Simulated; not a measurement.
# What PBEsol and r²SCAN cost for TlBiTe3

The system is a crystal of composition TlBiTe3. A relaxation of cell and atoms at the r²SCAN+rVV10 level (5 atoms, 6×6×6 k mesh) took 3.8 min, on 2 threads of an Arm Neoverse V2. Every run below took under five minutes.

Starting cell: 5 atoms, space group R3m, edges of 9.619 Å, angles of 26.8°, 31.90 Å³ per atom. Relaxation of cell and atoms, computed with an electronic-structure code. Settings: plane waves to 500 eV with PAW; a 6×6×6 k mesh; no spin polarisation. r²SCAN+rVV10 took 3.8 min on 2 threads of an Arm Neoverse V2. Result: relaxed volume 32.86 Å³/atom, no gap.

Starting cell: 5 atoms, space group R3m, edges of 11.121 Å, angles of 23°, 36.89 Å³ per atom. Relaxation of cell and atoms, run with an electronic-structure code. Settings: plane waves to 420 eV with PAW; a 6×6×6 k mesh; no spin polarisation. PBEsol took 86 s on 2 threads of an Arm Neoverse V2. Result: relaxed volume 31.90 Å³/atom, no gap.

The r²SCAN+rVV10 run was launched with `dft run input.yaml --threads 2 --pin off --max-ram 2211MiB --backend cpu --events-out ev --progress --plain --runs-dir out`.

Each time is the wall time of a single run on a host shared with other jobs, which makes it rough. The program was a development build of December 2026, and later builds may differ in speed. Results belong to these settings; their convergence is not shown here.
